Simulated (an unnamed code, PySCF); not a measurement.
Timings for C4H6O4S: r²SCAN and more

C4H6O4S (SMILES C=CC(=O)CS(=O)(=O)O) has 15 atoms, and is taken here as neutral and with spin multiplicity 1. An NMR calculation at the PBE0/pcSseg-1 level (190 basis functions) finished in PySCF.

Neighbour distances include: S–O 1.42 to 1.58 Å, C–S 1.84 Å, C–O 1.22 Å, C–C 1.33 to 1.49 Å. Single points, run with the unnamed code. Each one ran with 4 threads of an AMD EPYC 9R45 (Zen 5).

Method     Basis                     Energy (hartree)  Wall time  Notes
r²SCAN-D4  def2-SVP (160 functions)  −854.29993        0.96 s     no search from other starts
HF         STO-3G (55 functions)     −841.15044        0.18 s

No cost ratio is given, since the runs differ in settings.

Another geometry was used too. Neighbour distances include: S–O 1.42 to 1.60 Å, C–S 1.82 Å, C–O 1.21 Å, C–C 1.33 to 1.50 Å. NMR calculation, run with PySCF 2.14.0 (with in-house routines). Settings: pcSseg-1 (190 functions); density fitting. PBE0 result: mean C shielding 50.1 ppm, mean H shielding 26.15 ppm, HOMO–LUMO gap 5.78 eV.

The r²SCAN-D4/def2-SVP run was launched with:
    dft run input.yaml --threads 4 --pin off --max-ram 7830MiB --events-out events.jsonl --progress --plain --runs-dir runs

Each time is the wall time of a single run on a host shared with other jobs, which makes it rough. The times of the unnamed code are those of a development build of December 2026. Unless noted, its times include a search for a lower state from other starts. The results hold for the settings shown, and need not be converged.
